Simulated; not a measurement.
# How long does r²SCAN take for WN?

The system is a crystal of composition WN. A relaxation of cell and atoms at the r²SCAN level (6 atoms, 12×12×12 k mesh) took 2.5 min, on 1 thread of an Arm Neoverse V2.

Starting cell: 6 atoms, space group P6/mmm, edges of 5.124, 5.124 and 2.841 Å, angles of 90°, 90° and 120°, 10.76 Å³ per atom. Relaxation of cell and atoms, run with an electronic-structure code. Settings: plane waves to 500 eV with PAW; a 12×12×12 k mesh; no spin polarisation. r²SCAN took 2.5 min on 1 thread of an Arm Neoverse V2. Result: relaxed volume 10.95 Å³/atom, no gap.

Starting cell: 6 atoms, space group P6/mmm, edges of 5.090, 5.090 and 2.840 Å, angles of 90°, 90° and 120°, 10.62 Å³ per atom. Relaxation of cell and atoms, run with an electronic-structure code. Settings: plane waves to 420 eV with PAW; a 12×12×12 k mesh; no spin polarisation. PBEsol took 67 s on 1 thread of a virtual AMD Turin (Zen 5). Result: relaxed volume 10.77 Å³/atom, no gap.

The r²SCAN run was launched with `dft run input.yaml --threads 1 --pin off --max-ram 2560MiB --backend cpu --events-out ev --progress --plain --runs-dir out`.

Times are wall-clock times, each measured once on a host shared with other jobs, which makes it rough. The times of the program are those of a development build of December 2026. Results belong to these settings; their convergence is not shown here.
